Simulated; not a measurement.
# CH4OSi2: results and run times by method

CH4OSi2 (SMILES C=[SiH2].[O+]#[Si-]) has 8 atoms, and is taken here as neutral and with spin multiplicity 1. A run at the r²SCAN-D4/def2-SVP level (84 basis functions) needed 3.9 s, on 2 threads of an AMD EPYC (Zen 3). Every run below took under ten seconds.

Neighbour distances: Si–O 1.51 Å, Si–C 1.75 Å, Si–H 1.45 to 1.46 Å, C–H 1.08 Å. No bond of normal length joins CH4Si and SiO, which come within 2.78 Å. Single points, run with an electronic-structure code. Each one ran with 2 threads of an AMD EPYC (Zen 3).

| Method | Basis | Energy (hartree) | Wall time | Notes |
| --- | --- | --- | --- | --- |
| r²SCAN-D4 | def2-SVP (84 functions) | −694.25799 | 3.9 s | no search from other starts |
| HF | STO-3G (32 functions) | −684.60928 | 1.1 s |  |

No cost ratio is given, since the runs differ in settings.

The r²SCAN-D4/def2-SVP run was launched with `dft run input.yaml --threads 2 --pin off --max-ram 4350MiB --events-out events.jsonl --progress --plain --runs-dir runs`.

Each time is the wall time of a single run on a shared host, where other jobs can slow it. The times of the program are those of a development build of December 2026. Unless noted, its times include a search for a lower state from other starts. The results hold for the settings shown, and need not be converged.
